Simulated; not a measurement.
# C5H5NSSi: results and run times by method

C5H5NSSi (SMILES N#Cc1ccc([SiH3])s1) has 13 atoms, and is taken here as neutral and with spin multiplicity 1. A run at the CCSD(T)/def2-SVP level (145 basis functions) needed 67 s, on 2 threads of an Intel Xeon at 2.5 GHz (Skylake/Cascade Lake).

Neighbour distances include: C–S 1.72 to 1.73 Å, Si–C 1.88 Å, C–N 1.16 Å, C–C 1.38 to 1.42 Å. Single points, computed with an electronic-structure code. Each run used 2 threads of an Intel Xeon at 2.5 GHz (Skylake/Cascade Lake).
- MP2 (def2-TZVPP, 340 functions; 16 frozen orbitals): 44 s; energy −934.51317 hartree, correlation energy −1.26325 hartree
- CCSD(T) (def2-SVP, 145 functions; 16 frozen orbitals): 67 s; energy −933.85423 hartree, correlation energy −1.12431 hartree

No ratio is drawn from the two times, since the runs differ in settings.

Another geometry was used too. Neighbour distances include: C–S 1.73 to 1.74 Å, Si–C 1.88 Å, C–N 1.15 Å, C–C 1.37 to 1.40 Å. Single point, run with an electronic-structure code. Settings: def2-SVP (145 functions); no search from other starts. r²SCAN-D4 took 6.3 s on 2 threads of an Intel Xeon at 2.5 GHz (Skylake/Cascade Lake). Result: energy −935.35324 hartree, HOMO–LUMO gap 4.00 eV.

The CCSD(T)/def2-SVP run was launched with `dft run input.yaml --threads 2 --pin off --max-ram 5220MiB --events-out events.jsonl --progress --plain --runs-dir runs`.

Each time is the wall time of a single run on a host shared with other jobs, which makes it rough. The times of the program are those of a development build of December 2026. Unless noted, its times include a search for a lower state from other starts. Results belong to these settings; their convergence is not shown here.
